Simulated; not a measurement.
# Timings for Ge2H6Se: PBE, PBE0 and more

Ge2H6Se has 9 atoms, and is taken here as neutral and with spin multiplicity 3, which need not be its ground state. A run at the PBE0-D4/def2-TZVP level (180 basis functions) took 16 s, on 4 threads of an Arm Neoverse N1. Every run below took under a minute.

Neighbour distances: Ge–Se 2.36 Å, Ge–H 1.54 Å. Single points, computed with an electronic-structure code. Settings: def2-TZVP (180 functions); unrestricted; no search from other starts. Hardware for each run: 4 threads of an Arm Neoverse N1.
- PBE-D4 (started from an earlier run): 6.0 s; energy −6558.03659 hartree
- r²SCAN-D4 (started from an earlier run): 32 s; energy −6559.00021 hartree
- PBE0-D4: 16 s; energy −6558.22245 hartree

No ratio to PBE-D4 is drawn for r²SCAN-D4 or PBE0-D4, because of different settings or a start from an earlier run.

The PBE0-D4 run was launched with `dft run in.yaml --threads 4 --pin off --events-out ev --progress --plain --max-ram 3916MiB`.

Each time is the wall time of a single run on a shared host, where other jobs can slow it. The program was a development build of December 2026, and later builds may differ in speed. The results hold for the settings shown, and need not be converged.
